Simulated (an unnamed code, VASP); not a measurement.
# Timings for Al27N26: PBE and HSE06

The system is a supercell of composition Al27N26 with a charge of +1 per cell. A run at the HSE06 level (53 atoms, 1×1×1 k mesh) took 4.0 min in VASP, on one NVIDIA H100 GPU and 1 MPI rank on an AMD EPYC 7R13 (Zen 3).

Cell: 53 atoms, edges of 9.339 Å, angles of 60°, 10.87 Å³ per atom. Single point with forces, stress and populations, run with VASP 6.6.1. Settings: plane waves to 520 eV with PAW (Al, N); a 1×1×1 k mesh; spin-polarised; total moment held. HSE06 (PRECFOCK = Fast) took 4.0 min on one NVIDIA H100 GPU and 1 MPI rank on an AMD EPYC 7R13 (Zen 3). Result: largest force 2.446 eV/Å.

The forces show that the atoms are well away from equilibrium. The time of HSE06 includes a first step with PBE, which took 58 s.

Another structure of this composition, at the start: 53 atoms, edges of 9.341 Å, angles of 60°, 10.87 Å³ per atom. Relaxation of the atoms, computed with the unnamed code. Settings: plane waves to 420 eV with PAW; a 1×1×1 k mesh; no spin polarisation; PBE. Result: gap 4.17 eV.

Each step of the HSE06 run was launched with `mpirun -np 1 vasp_gam > vasp.out`.

Each time is the wall time of a single run on a shared host, where other jobs can slow it. The unnamed code was a development build of December 2026. Gaps lie between the cell's highest filled and lowest empty level on the k mesh. The 1×1×1 mesh is coarse, and a denser one would cost more. The results hold for the settings shown, and need not be converged.
